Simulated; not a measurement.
# CH2AgOZn: results and run times by method

CH2AgOZn has 6 atoms, and is taken here with a charge of −1 and with spin multiplicity 3, which need not be its ground state. A run at the PBE0/def2-TZVPD level (186 basis functions) took 14 s, on 2 threads of an Arm Neoverse V2. Every run below took under a minute.

Neighbour distances include: Ag–Zn 2.96 Å, Ag–C 2.15 Å, C–O 1.23 Å, Ag–H 1.68 Å. Single point, run with an electronic-structure code. Settings: def2-TZVPD (186 functions); unrestricted; core potential. PBE0 took 14 s on 2 threads of an Arm Neoverse V2. Result: energy −2040.52577 hartree.

Another geometry was used too. Neighbour distances include: Ag–Zn 2.56 Å, Ag–C 2.12 Å, C–O 1.26 Å, Ag–H 1.58 Å. Single point, computed with an electronic-structure code. Settings: def2-SVPD (127 functions); unrestricted; no search from other starts; core potential. r²SCAN-D4 took 8.1 s on 2 threads of an Arm Neoverse V2. Result: energy −2040.47475 hartree.

The PBE0/def2-TZVPD run was launched with `dft run input.yaml --threads 2 --pin off --max-ram 4350MiB --events-out events.jsonl --progress --plain --runs-dir runs`.

Times are wall-clock times, each measured once on a host shared with other jobs, which makes it rough. The program was a development build of December 2026, and later builds may differ in speed. Unless noted, its times include a search for a lower state from other starts. The results hold for the settings shown, and need not be converged.
